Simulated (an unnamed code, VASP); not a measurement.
# What PBE and HSE06 cost for NaGaSe2

The system is a crystal of composition NaGaSe2. A run at the HSE06 level (4 atoms, 4×4×2 k mesh) took 33 s in the unnamed code, on 4 threads of an Intel Xeon Platinum 8488C (Sapphire Rapids).

Cell: 4 atoms, space group P4/mmm, edges of 3.922, 3.922 and 5.478 Å, angles of 90°, 21.06 Å³ per atom. Single points with forces and stress, run with the unnamed code. Settings: plane waves to 420 eV with PAW; no spin polarisation. Each one ran with 4 threads of an Intel Xeon Platinum 8488C (Sapphire Rapids).

| Method | k mesh | Gap (eV) | Pressure (GPa) | Wall time |
| --- | --- | --- | --- | --- |
| PBE | 4×4×4 | none | 2.1 | 1.1 s |
| HSE06 | 4×4×2 | none | −0.2 | 33 s |

No cost ratio is given, since the runs differ in settings.

Another cell: 16 atoms, space group P1, edges of 7.844, 7.844 and 5.478 Å, angles of 90°, 21.06 Å³ per atom. Single point with forces and stress, computed with VASP 6.6.1. Settings: plane waves to 440 eV with PAW (Ga_d, Na_pv, Se); a 2×2×2 k mesh; no spin polarisation; r²SCAN with 1 MPI rank on an AMD EPYC 7R13 (Zen 3). Result: no gap, pressure 1.5 GPa, largest force 1.577 eV/Å.

The forces show that the atoms are well away from equilibrium.

The HSE06 run was launched with `dft run input.yaml --threads 4 --pin off --max-ram 3686MiB --backend cpu --events-out ev --progress --plain --runs-dir out`.

Each time is the wall time of a single run on a host shared with other jobs, which makes it rough. The times of the unnamed code are those of a development build of December 2026. The 2×2×2 and 4×4×2 meshes are coarse, and a denser one would cost more. Results belong to these settings; their convergence is not shown here.
